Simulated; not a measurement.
# ZrMo23S47: results and run times by method

The system is a supercell of composition ZrMo23S47 with a charge of +2 per cell. A run at the HSE06 level (71 atoms, 1×1×1 shifted k mesh) needed 32 s, on one NVIDIA H100 GPU and 4 threads of an AMD EPYC 7R13 (Zen 3). Every run below took under a minute.

Cell: 71 atoms, edges of 10.816, 10.816 and 12.083 Å, angles of 90°, 90° and 120°, 17.24 Å³ per atom. Single points with forces, computed with an electronic-structure code. Settings: a 1×1×1 shifted k mesh; no spin polarisation. Hardware for each run: one NVIDIA H100 GPU and 4 threads of an AMD EPYC 7R13 (Zen 3).
- r²SCAN (plane waves to 500 eV with PAW (an earlier set)): 5.9 s; gap 0.11 eV, largest force 0.225 eV/Å
- HSE06 (plane waves to 420 eV with PAW (an earlier set)): 32 s; largest force 0.579 eV/Å

No cost ratio is given, since the runs differ in settings. At one k point in this cell, the results of HSE06 may be off.

Times are wall-clock times, each measured once on a shared host, where other jobs can slow it. Other jobs may have used the GPU too. The program was a development build of December 2026, and later builds may differ in speed. Gaps lie between the cell's highest filled and lowest empty level on the k mesh. Results belong to these settings; their convergence is not shown here.
